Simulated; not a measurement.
What HF and r²SCAN cost for C2H5AlMg

C2H5AlMg has 9 atoms, and is taken here as neutral and with spin multiplicity 1. A run at the r²SCAN-D4/def2-SVP level (89 basis functions) finished in 2.1 s, on 2 threads of an Arm Neoverse V1.

Neighbour distances include: Al–C 1.99 to 2.09 Å, Mg–C 2.14 Å, C–C 1.47 Å, Al–H 1.55 to 1.56 Å. Single points, run with an electronic-structure code. Hardware for each run: 2 threads of an Arm Neoverse V1.

Method     Basis                    Energy (hartree)  Wall time  Notes
r²SCAN-D4  def2-SVP (89 functions)  −521.31988        2.1 s      no search from other starts
HF         STO-3G (33 functions)    −513.67012        0.16 s

No ratio is drawn from the two times, since the runs differ in settings.

The r²SCAN-D4/def2-SVP run was launched with:
    dft run input.yaml --threads 2 --pin off --max-ram 4350MiB --events-out events.jsonl --progress --plain --runs-dir runs

Times are wall-clock times, each measured once on a shared host, where other jobs can slow it. The program was a development build of December 2026, and later builds may differ in speed. Unless noted, its times include a search for a lower state from other starts. Results belong to these settings; their convergence is not shown here.
